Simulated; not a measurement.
# C3H11N3Si: results and run times by method

C3H11N3Si (SMILES CN[SiH]1NCCN1) has 18 atoms, and is taken here as neutral and with spin multiplicity 1. A run at the CCSD(T)/def2-SVP level (157 basis functions) finished in 43 s, on 4 threads of an Arm Neoverse V1.

Neighbour distances include: Si–N 1.72 to 1.74 Å, C–N 1.44 to 1.45 Å, C–C 1.53 Å, Si–H 1.50 Å. Single points, computed with an electronic-structure code. Each run used 4 threads of an Arm Neoverse V1.

| Method | Basis | Energy (hartree) | Correlation energy (hartree) | Wall time | Notes |
| --- | --- | --- | --- | --- | --- |
| MP2 | def2-TZVPP (382 functions) | −573.74920 | −1.26434 | 11 s | 11 frozen orbitals |
| CCSD(T) | def2-SVP (157 functions) | −573.17484 | −1.12285 | 43 s | 11 frozen orbitals |

No cost ratio is given, since the runs differ in settings.

Another geometry was used too. Neighbour distances include: Si–N 1.71 to 1.73 Å, C–N 1.44 to 1.45 Å, C–C 1.54 Å, Si–H 1.47 Å. Single point, run with an electronic-structure code. Settings: def2-SVP (157 functions); no search from other starts. r²SCAN-D4 took 2.2 s on 4 threads of an Arm Neoverse V1. Result: energy −574.23529 hartree.

The CCSD(T)/def2-SVP run was launched with `dft run input.yaml --threads 4 --pin off --max-ram 7830MiB --events-out events.jsonl --progress --plain --runs-dir runs`.

Times are wall-clock times, each measured once on a host shared with other jobs, which makes it rough. The program was a development build of December 2026, and later builds may differ in speed. Unless noted, its times include a search for a lower state from other starts. The results hold for the settings shown, and need not be converged.
